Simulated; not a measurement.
# How long does CCSD(T) take for C3H5BrSi?

C3H5BrSi (SMILES C#C[SiH2]CBr) has 10 atoms, and is taken here as neutral and with spin multiplicity 1. A run at the CCSD(T)/def2-SVP level (117 basis functions) took 20 s, on 2 threads of an Intel Xeon at 2.7 GHz. Every run below took under a minute.

Neighbour distances include: C–Br 1.96 Å, Si–C 1.84 to 1.90 Å, C–C 1.23 Å, Si–H 1.50 Å. Single points, run with an electronic-structure code. Each one ran with 2 threads of an Intel Xeon at 2.7 GHz.

| Method | Basis | Energy (hartree) | Correlation energy (hartree) | Wall time | Notes |
| --- | --- | --- | --- | --- | --- |
| MP2 | def2-TZVPP (253 functions) | −2978.73976 | −0.87272 | 14 s | 17 frozen orbitals |
| CCSD(T) | def2-SVP (117 functions) | −2978.10219 | −0.78689 | 20 s | 17 frozen orbitals |

No ratio is drawn from the two times, since the runs differ in settings.

Another geometry was used too. Neighbour distances include: C–Br 1.96 Å, Si–C 1.85 to 1.91 Å, C–C 1.20 Å, Si–H 1.46 Å. Single point, run with an electronic-structure code. Settings: def2-SVP (117 functions); no search from other starts. r²SCAN-D4 took 2.5 s on 2 threads of an Intel Xeon at 2.7 GHz. Result: energy −2980.31278 hartree.

The CCSD(T)/def2-SVP run was launched with `dft run input.yaml --threads 2 --pin off --max-ram 4350MiB --events-out events.jsonl --progress --plain --runs-dir runs`.

Each time is the wall time of a single run on a shared host, where other jobs can slow it. The program was a development build of December 2026, and later builds may differ in speed. Unless noted, its times include a search for a lower state from other starts. The results hold for the settings shown, and need not be converged.
